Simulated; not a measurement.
# Timings for CH3FSnTe: r²SCAN, CCSD(T) and more

CH3FSnTe (SMILES [CH3][Sn]([F])=[Te]) has 7 atoms, and is taken here as neutral and with spin multiplicity 1. A run at the CCSD(T)/def2-SVP level (95 basis functions) needed 56 s, on 1 thread of an AMD EPYC (Zen 3).

Neighbour distances: Sn–Te 2.52 Å, Sn–F 1.95 Å, Sn–C 2.14 Å, C–H 1.10 Å. Single points, run with an electronic-structure code. Settings: core potential. Each run used 1 thread of an AMD EPYC (Zen 3).
- PBE0 (def2-TZVPD, 219 functions; also forces): 39 s; energy −622.07931 hartree, HOMO–LUMO gap 3.97 eV, dipole 3.69 D
- MP2 (def2-TZVPP, 204 functions; 10 frozen orbitals): 28 s; energy −620.73046 hartree, correlation energy −1.20147 hartree
- CCSD(T) (def2-SVP, 95 functions; 10 frozen orbitals): 56 s; energy −619.92804 hartree, correlation energy −0.59517 hartree

No ratio to PBE0/def2-TZVPD is drawn for MP2/def2-TZVPP or CCSD(T)/def2-SVP, since the runs differ in settings.

Another geometry was used too. Neighbour distances: Sn–Te 2.60 Å, Sn–F 2.03 Å, Sn–C 2.26 Å, C–H 1.08 to 1.09 Å. Single point, run with an electronic-structure code. Settings: def2-SVP (95 functions); no search from other starts; core potential. r²SCAN-D4 took 7.8 s on 1 thread of an AMD EPYC (Zen 3). Result: energy −622.12360 hartree.

The CCSD(T)/def2-SVP run was launched with `dft run input.yaml --threads 1 --pin off --max-ram 2610MiB --events-out events.jsonl --progress --plain --runs-dir runs`.

Times are wall-clock times, each measured once on a shared host, where other jobs can slow it. The times of the program are those of a development build of December 2026. Unless noted, its times include a search for a lower state from other starts. Results belong to these settings; their convergence is not shown here.
